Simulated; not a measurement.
C6H6BN: results and run times by method

C6H6BN (SMILES CC1=CB(C#N)C=C1) has 14 atoms, and is taken here as neutral and with spin multiplicity 1. A run at the CCSD(T)/def2-SVP level (142 basis functions) needed 80 s, on 2 threads of an Intel Xeon at 2.5 GHz (Skylake/Cascade Lake).

Neighbour distances: C–N 1.16 Å, C–C 1.34 to 1.52 Å, B–C 1.54 to 1.58 Å, C–H 1.09 to 1.10 Å. Single points, computed with an electronic-structure code. Each run used 2 threads of an Intel Xeon at 2.5 GHz (Skylake/Cascade Lake).

Method   Basis                       Energy (hartree)  Correlation energy (hartree)  HOMO–LUMO gap (eV)  Dipole (D)  Wall time  Notes
PBE0     def2-SVPD (208 functions)   −311.20671        –                             3.45                5.20        17 s       also forces
MP2      def2-TZVPP (332 functions)  −311.12978        −1.21383                      –                   –           44 s       8 frozen orbitals
CCSD(T)  def2-SVP (142 functions)    −310.67410        −1.10228                      –                   –           80 s       8 frozen orbitals

No ratio to PBE0/def2-SVPD is drawn for MP2/def2-TZVPP or CCSD(T)/def2-SVP, since the runs differ in settings.

Another geometry was used too. Neighbour distances: C–N 1.15 Å, C–C 1.33 to 1.50 Å, B–C 1.51 to 1.58 Å, C–H 1.08 to 1.09 Å. Single point, run with an electronic-structure code. Settings: def2-SVP (142 functions); no search from other starts. r²SCAN-D4 took 8.4 s on 2 threads of an Intel Xeon at 2.5 GHz (Skylake/Cascade Lake). Result: energy −311.37856 hartree, HOMO–LUMO gap 1.76 eV.

The CCSD(T)/def2-SVP run was launched with:
    dft run input.yaml --threads 2 --pin off --max-ram 5220MiB --events-out events.jsonl --progress --plain --runs-dir runs

Each time is the wall time of a single run on a shared host, where other jobs can slow it. The program was a development build of December 2026, and later builds may differ in speed. Unless noted, its times include a search for a lower state from other starts. The results hold for the settings shown, and need not be converged.
